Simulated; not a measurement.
# The cost of calculations on C5H7NOSi

C5H7NOSi (SMILES N#CC1C=CCO[SiH2]1) has 15 atoms, and is taken here as neutral and with spin multiplicity 1. A run at the CCSD(T)/def2-SVP level (151 basis functions) finished in 38 s, on 4 threads of an Arm Neoverse V1. Every run below took under a minute.

Neighbour distances include: Si–O 1.66 Å, Si–C 1.92 Å, C–O 1.41 Å, C–N 1.16 Å. Single points, computed with an electronic-structure code. Hardware for each run: 4 threads of an Arm Neoverse V1.
- MP2 (def2-TZVPP, 357 functions; 12 frozen orbitals): 11 s; energy −613.13817 hartree, correlation energy −1.33112 hartree
- CCSD(T) (def2-SVP, 151 functions; 12 frozen orbitals): 38 s; energy −612.51214 hartree, correlation energy −1.18247 hartree

No cost ratio is given, since the runs differ in settings.

Another geometry was used too. Neighbour distances include: Si–O 1.61 Å, Si–C 1.93 Å, C–O 1.41 Å, C–N 1.15 Å. Single point, computed with an electronic-structure code. Settings: def2-SVP (151 functions); no search from other starts. r²SCAN-D4 took 2.2 s on 4 threads of an Arm Neoverse V1. Result: energy −613.65379 hartree.

The CCSD(T)/def2-SVP run was launched with `dft run input.yaml --threads 4 --pin off --max-ram 7830MiB --events-out events.jsonl --progress --plain --runs-dir runs`.

Times are wall-clock times, each measured once on a shared host, where other jobs can slow it. The program was a development build of December 2026, and later builds may differ in speed. Unless noted, its times include a search for a lower state from other starts. Results belong to these settings; their convergence is not shown here.
